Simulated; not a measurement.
The cost of calculations on CH3AlS2

CH3AlS2 has 7 atoms, and is taken here as neutral and with spin multiplicity 1. A run at the CCSD(T)/def2-TZVPP level (199 basis functions) finished in 41 s, on 2 threads of an AMD EPYC 7B13 (Zen 3). Every run below took under a minute.

Neighbour distances include: Al–S 2.54 Å, C–S 1.63 Å, Al–C 2.04 Å, S–H 1.34 Å. No bond of normal length joins H2S and CHAlS, which come within 3.00 Å. Single points, run with an electronic-structure code. Settings: def2-TZVPP (199 functions). Each run used 2 threads of an AMD EPYC 7B13 (Zen 3).

Method     Energy (hartree)  Correlation energy (hartree)  HOMO–LUMO gap (eV)  Wall time  Notes
PBE-D4     −1078.19909       –                             –                   2.4 s
r²SCAN-D4  −1078.61079       –                             –                   4.8 s
B3LYP-D4   −1078.79109       –                             –                   2.8 s
PBE0-D4    −1078.28274       –                             2.93                3.3 s
ωB97M-V    −1078.64376       –                             –                   9.0 s
CCSD(T)    −1077.25100       −0.66567                      –                   41 s       16 frozen orbitals

On like hardware and at like settings, r²SCAN-D4 took about 2.0 times as long as PBE-D4, ωB97M-V about 3.7 times and CCSD(T) about 17 times.

The CCSD(T) run was launched with:
    dft run in.yaml --threads 2 --pin off --events-out ev --progress --plain --max-ram 4352MiB

Each time is the wall time of a single run on a shared host, where other jobs can slow it. The program was a development build of December 2026, and later builds may differ in speed. Unless noted, its times include a search for a lower state from other starts. The results hold for the settings shown, and need not be converged.
